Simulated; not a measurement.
# What PBE and CCSD(T) cost for SiH3Cl3F2

SiH3Cl3F2 has 9 atoms, and is taken here as neutral and with spin multiplicity 1. A run at the CCSD(T)/def2-TZVPP level (272 basis functions) took 98 s, on 8 threads of an Intel Xeon at 2.6 GHz.

Neighbour distances include: Si–Cl 2.04 to 2.31 Å, Si–F 1.80 Å, Cl–H 1.49 Å, Si–H 1.47 Å. No bond of normal length joins SiH2Cl3F and HF, which come within 1.22 Å. The geometry comes from a search for a transition state. Single points, computed with an electronic-structure code. Hardware for each run: 8 threads of an Intel Xeon at 2.6 GHz.

| Method | Basis | Energy (hartree) | Correlation energy (hartree) | HOMO–LUMO gap (eV) | Wall time | Notes |
| --- | --- | --- | --- | --- | --- | --- |
| LDA | def2-TZVPP (272 functions) | −1864.98204 | – | – | 1.1 s |  |
| PBE-D4 | def2-TZVPP (272 functions) | −1870.97095 | – | – | 1.4 s |  |
| B97M-V | def2-TZVPP (272 functions) | −1871.34937 | – | – | 4.0 s |  |
| r²SCAN-D4 | def2-TZVPP (272 functions) | −1871.66964 | – | – | 2.3 s |  |
| HF | STO-3G (49 functions) | −1847.19881 | – | – | 0.20 s |  |
| B3LYP-D4 | def2-TZVPP (272 functions) | −1871.93708 | – | – | 2.1 s |  |
| PBE0-D4 | def2-TZVPP (272 functions) | −1871.10267 | – | 7.55 | 2.3 s |  |
| ωB97M-V | def2-TZVPP (272 functions) | −1871.71998 | – | – | 4.8 s |  |
| PBE-QIDH | def2-TZVPP (272 functions) | −1870.73951 | – | – | 3.7 s | 22 frozen orbitals |
| MP2 | def2-QZVPP (484 functions) | −1869.72926 | −1.38271 | – | 12 s | 22 frozen orbitals |
| RPA@PBE | def2-TZVPP (272 functions) | −1870.18989 | −1.98526 | – | 3.1 s | 22 frozen orbitals |
| CCSD(T) | def2-TZVPP (272 functions) | −1869.64960 | −1.35936 | – | 98 s | 22 frozen orbitals |

At the same numerical settings on the same kind of machine, PBE-QIDH/def2-TZVPP took about 2.7 times as long as PBE-D4/def2-TZVPP, RPA@PBE/def2-TZVPP about 2.3 times and CCSD(T)/def2-TZVPP about 73 times. No ratio to PBE-D4/def2-TZVPP is drawn for MP2/def2-QZVPP, since the runs differ in settings.

The CCSD(T)/def2-TZVPP run was launched with `dft run in.yaml --threads 8 --pin off --events-out ev --progress --plain --max-ram 19148MiB`.

Times are wall-clock times, each measured once on a shared host, where other jobs can slow it. The program was a development build of December 2026, and later builds may differ in speed. Unless noted, its times include a search for a lower state from other starts. The results hold for the settings shown, and need not be converged.
